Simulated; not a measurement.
C2H5FN2Si at 11 levels of theory: results, times and hardware

C2H5FN2Si (SMILES NC1=C([SiH2]F)N1) has 11 atoms, and is taken here as neutral and with spin multiplicity 1. A run at the CCSD(T)/def2-TZVPP level (267 basis functions) took 3.7 min, on 4 threads of an Arm Neoverse V2.

Neighbour distances include: Si–F 1.60 Å, Si–C 1.79 Å, C–N 1.33 to 1.59 Å, C–C 1.30 Å. Single points, computed with an electronic-structure code. Each one ran with 4 threads of an Arm Neoverse V2.

Method     Basis                       Energy (hartree)  Correlation energy (hartree)  HOMO–LUMO gap (eV)  Dipole (D)  Wall time  Notes
LDA        def2-TZVPP (267 functions)  −574.75510        –                             3.42                –           1.3 s
BLYP-D4    def2-TZVPP (267 functions)  −578.10127        –                             3.52                –           2.3 s
B97M-V     def2-TZVPP (267 functions)  −578.02939        –                             4.07                –           8.0 s
r²SCAN-D4  def2-TZVPP (267 functions)  −577.98374        –                             3.97                4.89        4.4 s      also forces
HSE06-D4   def2-TZVPP (267 functions)  −577.70289        –                             4.80                –           3.2 s
LC-ωPBE    def2-TZVPP (267 functions)  −577.87978        –                             10.36               –           2.5 s
PBE0-D4    def2-TZVPP (267 functions)  −577.72367        –                             5.57                –           3.0 s
B2PLYP     def2-TZVPP (267 functions)  −577.82777        –                             –                   –           5.5 s      10 frozen orbitals
MP2        def2-QZVPP (505 functions)  −577.20426        −1.17579                      –                   –           22 s       10 frozen orbitals
RPA@PBE    def2-TZVPP (267 functions)  −577.65984        −1.72588                      –                   –           5.0 s      10 frozen orbitals
CCSD(T)    def2-TZVPP (267 functions)  −577.17178        −1.16601                      –                   –           3.7 min    10 frozen orbitals

With matching settings and hardware, B2PLYP/def2-TZVPP took about 4.2 times as long as LDA/def2-TZVPP, RPA@PBE/def2-TZVPP about 3.9 times and CCSD(T)/def2-TZVPP about 170 times. No ratio to LDA/def2-TZVPP is drawn for r²SCAN-D4/def2-TZVPP or MP2/def2-QZVPP, since the runs differ in settings.

The CCSD(T)/def2-TZVPP run was launched with:
    dft run in.yaml --threads 4 --pin off --events-out ev --progress --plain --max-ram 10444MiB

Times are wall-clock times, each measured once on a host shared with other jobs, which makes it rough. The times of the program are those of a development build of December 2026. Unless noted, its times include a search for a lower state from other starts. The results hold for the settings shown, and need not be converged.
